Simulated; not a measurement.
What PBE and CCSD(T) cost for CH7BO2

CH7BO2 has 11 atoms, and is taken here as neutral and with spin multiplicity 1. A run at the CCSD(T)/def2-TZVPP level (222 basis functions) finished in 70 s, on 4 threads of an Arm Neoverse V1. Every run below took under five minutes.

Neighbour distances include: C–O 1.41 Å, B–O 1.35 Å, O–H 0.96 Å, C–H 1.09 Å. No bond of normal length joins CH5BO and H2O, which come within 2.32 Å. The geometry need not be a minimum. Single points, run with an electronic-structure code. Each run used 4 threads of an Arm Neoverse V1.

Method     Basis                       Energy (hartree)  Correlation energy (hartree)  HOMO–LUMO gap (eV)  Wall time  Notes
LDA        def2-TZVPP (222 functions)  −215.94680        –                             –                   0.80 s
PBE-D4     def2-TZVPP (222 functions)  −217.46414        –                             –                   1.3 s
B97M-V     def2-TZVPP (222 functions)  −217.68971        –                             –                   6.0 s
r²SCAN-D4  def2-TZVPP (222 functions)  −217.60750        –                             –                   2.6 s
HF         STO-3G (27 functions)       −213.53871        –                             –                   0.10 s
B3LYP-D4   def2-TZVPP (222 functions)  −217.75269        –                             –                   1.5 s
PBE0-D4    def2-TZVPP (222 functions)  −217.47941        –                             8.34                1.6 s
ωB97M-V    def2-TZVPP (222 functions)  −217.63358        –                             –                   4.9 s
B2PLYP     def2-TZVPP (222 functions)  −217.56387        –                             –                   3.1 s      4 frozen orbitals
MP2        def2-QZVPP (438 functions)  −217.32278        −0.84372                      –                   14 s       4 frozen orbitals
RPA@PBE    def2-TZVPP (222 functions)  −217.70614        −1.28336                      –                   3.3 s      4 frozen orbitals
CCSD(T)    def2-TZVPP (222 functions)  −217.31588        −0.84761                      –                   70 s       4 frozen orbitals

At the same numerical settings on the same kind of machine, B2PLYP/def2-TZVPP took about 2.4 times as long as PBE-D4/def2-TZVPP, RPA@PBE/def2-TZVPP about 2.5 times and CCSD(T)/def2-TZVPP about 53 times. No ratio to PBE-D4/def2-TZVPP is drawn for MP2/def2-QZVPP, since the runs differ in settings.

The CCSD(T)/def2-TZVPP run was launched with:
    dft run in.yaml --threads 4 --pin off --events-out ev --progress --plain --max-ram 9574MiB

Each time is the wall time of a single run on a shared host, where other jobs can slow it. The program was a development build of December 2026, and later builds may differ in speed. Unless noted, its times include a search for a lower state from other starts. The results hold for the settings shown, and need not be converged.
